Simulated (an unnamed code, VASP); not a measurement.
# The cost of calculations on CsPt

The system is a crystal of composition CsPt. A run at the r²SCAN level (2 atoms, 8×8×8 k mesh) finished in 54 s in VASP, with 1 MPI rank on an Intel Xeon Platinum 8488C (Sapphire Rapids).

Starting cell: 2 atoms, space group Pm-3m, edges of 3.960 Å, angles of 90°, 31.04 Å³ per atom. Relaxation of cell and atoms, computed with the unnamed code. Further output: fields on a grid. Settings: plane waves to 420 eV with PAW; a 14×14×14 k mesh; no spin polarisation; PBE. Result: relaxed volume 33.36 Å³/atom, no gap.

Another cell: 2 atoms, space group Pm-3m, edges of 4.158 Å, angles of 90°, 35.95 Å³ per atom. Single point with fields on a grid, computed with VASP 6.6.1. Settings: plane waves to 550 eV with PAW (Cs_sv, Pt); an 8×8×8 k mesh; no spin polarisation. r²SCAN took 54 s with 1 MPI rank on an Intel Xeon Platinum 8488C (Sapphire Rapids). Result: no gap, pressure −1.5 GPa.

The time of r²SCAN includes a first step with PBE, which took 11 s.

Each step of the r²SCAN run was launched with `mpirun -np 1 vasp_std > vasp.out`.

Times are wall-clock times, each measured once on a shared host, where other jobs can slow it. The unnamed code was a development build of December 2026. The results hold for the settings shown, and need not be converged.
